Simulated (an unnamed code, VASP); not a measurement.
# The cost of calculations on Ga8SbAs7

The system is a periodic cell of composition Ga8SbAs7. A run at the r²SCAN level (64 atoms, 1×1×1 shifted k mesh) needed 14 s in the unnamed code, on one NVIDIA H100 GPU and 4 threads of an AMD EPYC 7R13 (Zen 3).

Cell: 64 atoms, space group P1, edges of 11.432 Å, angles of 90°, 23.34 Å³ per atom. Single point with forces, populations and analysis of states, computed with the unnamed code. Settings: plane waves to 500 eV with PAW; a 1×1×1 shifted k mesh; no spin polarisation; symmetry off. r²SCAN took 14 s on one NVIDIA H100 GPU and 4 threads of an AMD EPYC 7R13 (Zen 3). Result: gap 1.54 eV, largest force 0.019 eV/Å.

The cell is the same as above. Single point with forces, stress and fields on a grid, run with VASP 6.6.1. Settings: plane waves to 500 eV with PAW (As, Ga_d, Sb); a 1×1×1 shifted k mesh; no spin polarisation; symmetry off; PBEsol with 1 MPI rank on an AMD EPYC 7R43 (Zen 3). Result: gap 1.09 eV, pressure 0.1 GPa, largest force 0.013 eV/Å.

The r²SCAN run was launched with `dft run in.yaml --threads 4 --pin off --max-ram 61750MiB --runs-dir r --events-out ev --progress --plain --backend cuda --devices 0, --max-vram 37GiB`.

Each time is the wall time of a single run on a shared host, where other jobs can slow it. Other jobs may have used the GPU too. The times of the unnamed code are those of a development build of December 2026. Gaps are read on the k mesh, which can miss the band edges. The results hold for the settings shown, and need not be converged.
